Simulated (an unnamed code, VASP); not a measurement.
# The cost of calculations on PtTeSe3

The system is a crystal of composition PtTeSe3. A relaxation of cell and atoms at the r²SCAN+rVV10 level (10 atoms, 4×4×4 k mesh) finished in 2.6 h in VASP, with 1 MPI rank on an Intel Xeon.

Starting cell: 10 atoms, space group R3c, edges of 7.029 Å, angles of 58.9°, 23.94 Å³ per atom. Relaxation of cell and atoms, run with VASP 6.6.1. Settings: plane waves to 550 eV with PAW (Pt, Se, Te); a 4×4×4 k mesh; no spin polarisation. r²SCAN+rVV10 took 2.6 h with 1 MPI rank on an Intel Xeon. Result: relaxed volume 24.42 Å³/atom, no gap.

The time of r²SCAN+rVV10 includes a first relaxation with PBE, which took 25 min.

Starting cell: 10 atoms, space group R3c, edges of 7.385 Å, angles of 58.7°, 27.65 Å³ per atom. Relaxation of cell and atoms, computed with the unnamed code. Settings: plane waves to 420 eV with PAW; a 4×4×4 k mesh; no spin polarisation; PBEsol. Result: relaxed volume 23.94 Å³/atom, no gap.

Each step of the r²SCAN+rVV10 run was launched with `mpirun -np 1 vasp_std > vasp.out`.

Times are wall-clock times, each measured once on a host shared with other jobs, which makes it rough. Results belong to these settings; their convergence is not shown here.
